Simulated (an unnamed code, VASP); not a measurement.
# Timings for In15P15Se: PBE, HSE06 and more

The system is a supercell of composition In15P15Se with a charge of −2 per cell. A run at the HSE06 level (31 atoms, 1×1×1 shifted k mesh) needed 15 min in VASP, with 1 MPI rank on an AMD EPYC (Zen 5).

Cell: 31 atoms, edges of 10.233 Å, angles of 109.5°, 26.61 Å³ per atom. Single points with forces, run with the unnamed code. Settings: a 1×1×1 shifted k mesh; no spin polarisation. Hardware for each run: one NVIDIA H100 GPU and 2 threads of an AMD EPYC 7R13 (Zen 3).

| Method | Basis | Gap (eV) | Largest force (eV/Å) |
| --- | --- | --- | --- |
| LDA | PAW (an earlier set), 420 eV | 1.48 | 0.204 |
| PBE | PAW (an earlier set), 550 eV | 1.63 | 0.028 |
| r²SCAN | PAW (an earlier set), 500 eV | 1.95 | 0.209 |

No ratio to PBE is drawn for r²SCAN, since the runs differ in settings.

The cell is the same as above. Single points with forces and stress, computed with VASP 6.6.1. Settings: plane waves to 400 eV with PAW (In_d, P, Se); no spin polarisation. Each run used 1 MPI rank on an AMD EPYC (Zen 5).

| Method | k mesh | Largest force (eV/Å) | Wall time | Notes |
| --- | --- | --- | --- | --- |
| PBE | 1×1×1 | 0.055 | 2.7 min | also fields on a grid |
| HSE06 | 1×1×1 shifted | 0.264 | 15 min | PRECFOCK = Fast; symmetry off |

No ratio is drawn from the two times, since the runs differ in settings. The time of HSE06 includes a first step with PBE, which took 3.4 min.

Each step of the HSE06 run was launched with `mpirun -np 1 vasp_std > vasp.out`.

Times are wall-clock times, each measured once on a host shared with other jobs, which makes it rough. Gaps lie between the cell's highest filled and lowest empty level on the k mesh. The 1×1×1 mesh is coarse, and a denser one would cost more. The results hold for the settings shown, and need not be converged.
